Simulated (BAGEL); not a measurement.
# Timings for CH4BN3: HF, B3LYP and more

CH4BN3 (SMILES N#CB(N)N) has 9 atoms, and is taken here as neutral and with spin multiplicity 1. A run at the B3LYP/def2-SVP level (90 basis functions) took 9.0 s in BAGEL, on 1 thread of an Arm Neoverse V2. Every run below took under ten seconds.

Neighbour distances: C–N 1.15 Å, B–N 1.40 Å, B–C 1.54 Å, N–H 1.00 Å. Single points, run with BAGEL 1.2.2. Settings: def2-SVP (90 functions); density fitting with qzvpp-jkfit. Each run used 1 thread of an Arm Neoverse V2.

| Method | Energy (hartree) | HOMO–LUMO gap (eV) | Dipole (D) | Wall time |
| --- | --- | --- | --- | --- |
| HF | −228.16060 | 14.85 | 4.87 | 1.4 s |
| B3LYP | −229.54138 | 6.94 | 4.82 | 9.0 s |
| PBE0 | −229.26537 | 7.42 | 4.87 | 8.4 s |

No ratio to HF is drawn for B3LYP or PBE0, because of a very short run.

The B3LYP run was launched with `BAGEL_NUM_THREADS=1 BAGEL input.json > input.out`.

Times are wall-clock times, each measured once on a host shared with other jobs, which makes it rough. The results hold for the settings shown, and need not be converged.
